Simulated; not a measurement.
# Nb2P2 at 6 levels of theory: results, times and hardware

Nb2P2 has 4 atoms, and is taken here as neutral and with spin multiplicity 1. A run at the CCSD(T)/def2-TZVPP level (196 basis functions) finished in 1.7 min, on 4 threads of an Arm Neoverse V1, building on an earlier run.

Neighbour distances: Nb–Nb 2.24 Å, Nb–P 2.41 Å, P–P 2.31 Å. Single points, computed with an electronic-structure code. Settings: no search from other starts; core potential; started from an earlier run. Each one ran with 4 threads of an Arm Neoverse V1.
- PBE-D4 (def2-TZVP, 154 functions; also forces): 2.4 s; energy −796.43777 hartree, HOMO–LUMO gap 1.31 eV, dipole 3.94 D
- B97M-V (def2-TZVP, 154 functions): 7.5 s; energy −796.50705 hartree, HOMO–LUMO gap 1.75 eV
- r²SCAN-D4 (def2-TZVP, 154 functions): 4.4 s; energy −796.68390 hartree, HOMO–LUMO gap 1.71 eV
- HF (def2-TZVP, 154 functions): 3.0 s; energy −794.13069 hartree, HOMO–LUMO gap 6.48 eV
- PBE0-D4 (def2-TZVP, 154 functions): 2.9 s; energy −796.39514 hartree, HOMO–LUMO gap 3.27 eV
- CCSD(T) (def2-TZVPP, 196 functions; 10 frozen orbitals): 1.7 min; energy −795.44151 hartree, correlation energy −1.30579 hartree

No ratio to PBE-D4/def2-TZVP is drawn for the higher levels, since the runs differ in settings.

The CCSD(T)/def2-TZVPP run was launched with `dft run in.yaml --threads 4 --pin off --events-out ev --progress --plain --max-ram 3916MiB`.

Each time is the wall time of a single run on a shared host, where other jobs can slow it. The program was a development build of December 2026, and later builds may differ in speed. Results belong to these settings; their convergence is not shown here.
